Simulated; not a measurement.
Timings for InSi2NH8: HF and r²SCAN

InSi2NH8 (SMILES N[SiH2][InH][SiH3]) has 12 atoms, and is taken here as neutral and with spin multiplicity 1. A run at the r²SCAN-D4/def2-SVP level (116 basis functions) needed 3.3 s, on 2 threads of an Arm Neoverse V1. Every run below took under ten seconds.

Neighbour distances include: In–Si 2.63 Å, Si–N 1.73 Å, In–H 1.86 Å, Si–H 1.48 to 1.49 Å. Single points, run with an electronic-structure code. Each one ran with 2 threads of an Arm Neoverse V1.

Method     Basis                     Energy (hartree)  HOMO–LUMO gap (eV)  Wall time  Notes
r²SCAN-D4  def2-SVP (116 functions)  −828.42682        3.31                3.3 s      no search from other starts; core potential
HF         STO-3G (58 functions)     −6312.48685       –                   2.5 s

No ratio is drawn from the two times, since the runs differ in settings.

The r²SCAN-D4/def2-SVP run was launched with:
    dft run input.yaml --threads 2 --pin off --max-ram 5220MiB --events-out events.jsonl --progress --plain --runs-dir runs

Each time is the wall time of a single run on a host shared with other jobs, which makes it rough. The times of the program are those of a development build of December 2026. Unless noted, its times include a search for a lower state from other starts. Results belong to these settings; their convergence is not shown here.
